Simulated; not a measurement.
# C2H2ClGa at 11 levels of theory: results, times and hardware

C2H2ClGa (SMILES C#[C][GaH][Cl]) has 6 atoms, and is taken here as neutral and with spin multiplicity 3, which need not be its ground state. A run at the CCSD(T)/cc-pVDZ level (83 basis functions) needed 32 s, on 1 thread of an AMD EPYC 9R45 (Zen 5).

Neighbour distances include: Ga–Cl 2.14 Å, Ga–C 1.90 Å, C–C 1.21 Å, Ga–H 1.55 Å. Single points, computed with an electronic-structure code. Settings: cc-pVDZ (83 functions); unrestricted. Each run used 1 thread of an AMD EPYC 9R45 (Zen 5).

| Method | Energy (hartree) | Correlation energy (hartree) | Wall time | Notes |
| --- | --- | --- | --- | --- |
| BLYP | −2462.29155 | – | 15 s |  |
| PBE | −2461.67267 | – | 14 s |  |
| r²SCAN | −2462.17319 | – | 31 s |  |
| HF | −2459.47742 | – | 10 s |  |
| BHLYP | −2462.18876 | – | 9.6 s |  |
| CAM-B3LYP | −2462.33753 | – | 11 s |  |
| PBE0 | −2461.75681 | – | 10 s |  |
| B2PLYP | −2461.61057 | – | 14 s | 16 frozen orbitals |
| MP2 | −2459.88740 | −0.40998 | 11 s | 16 frozen orbitals |
| RPA@PBE | −2460.16134 | −0.78849 | 23 s | 16 frozen orbitals |
| CCSD(T) | −2459.95109 | −0.47367 | 32 s | 16 frozen orbitals |

No ratio to PBE is drawn for the higher levels, because of different settings or searches for a lower state. MP2 gives 87 % of the correlation energy of CCSD(T).

The CCSD(T) run was launched with `dft run run.yaml --threads 1 --pin off --max-ram 2610MiB --events-out events.jsonl --progress --plain --runs-dir runs`.

Each time is the wall time of a single run on a shared host, where other jobs can slow it. The times of the program are those of a development build of December 2026. Unless noted, its times include a search for a lower state from other starts. Results belong to these settings; their convergence is not shown here.
